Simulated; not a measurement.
Sr5S4 at 7 levels of theory: results, times and hardware

Sr5S4 has 9 atoms, and is taken here with a charge of +1 and with spin multiplicity 2. A run at the MP2/def2-TZVP level (313 basis functions) needed 47 s, on 4 threads of an Intel Xeon at 2.5 GHz, building on an earlier run. Every run below took under five minutes.

Neighbour distances: Sr–Sr 4.02 to 4.70 Å, Sr–S 2.71 to 2.97 Å. Single points, computed with an electronic-structure code. Settings: unrestricted; no search from other starts. Hardware for each run: 4 threads of an Intel Xeon at 2.5 GHz.

Method     Basis                      Energy (hartree)  Correlation energy (hartree)  Wall time  Notes
PBE-D4     def2-TZVP (313 functions)  −1746.09475       –                             30 s       core potential; started from an earlier run; also forces
r²SCAN-D4  def2-TZVP (313 functions)  −1746.74586       –                             58 s       core potential; started from an earlier run
HF         STO-3G (146 functions)     −17068.58158      –                             39 s
LC-ωPBE    def2-TZVP (313 functions)  −1746.39112       –                             47 s       core potential; started from an earlier run
PBE0-D4    def2-TZVP (313 functions)  −1746.19333       –                             86 s       core potential; started from an earlier run
PBE-QIDH   def2-TZVP (313 functions)  −1745.56486       –                             68 s       20 frozen orbitals; core potential; started from an earlier run
MP2        def2-TZVP (313 functions)  −1743.88134       −1.51342                      47 s       20 frozen orbitals; core potential; started from an earlier run

No ratio to PBE-D4/def2-TZVP is drawn for the higher levels, since the runs differ in settings.

The MP2/def2-TZVP run was launched with:
    dft run in.yaml --threads 4 --pin off --events-out ev --progress --plain --max-ram 6963MiB

Times are wall-clock times, each measured once on a host shared with other jobs, which makes it rough. The program was a development build of December 2026, and later builds may differ in speed. The results hold for the settings shown, and need not be converged.
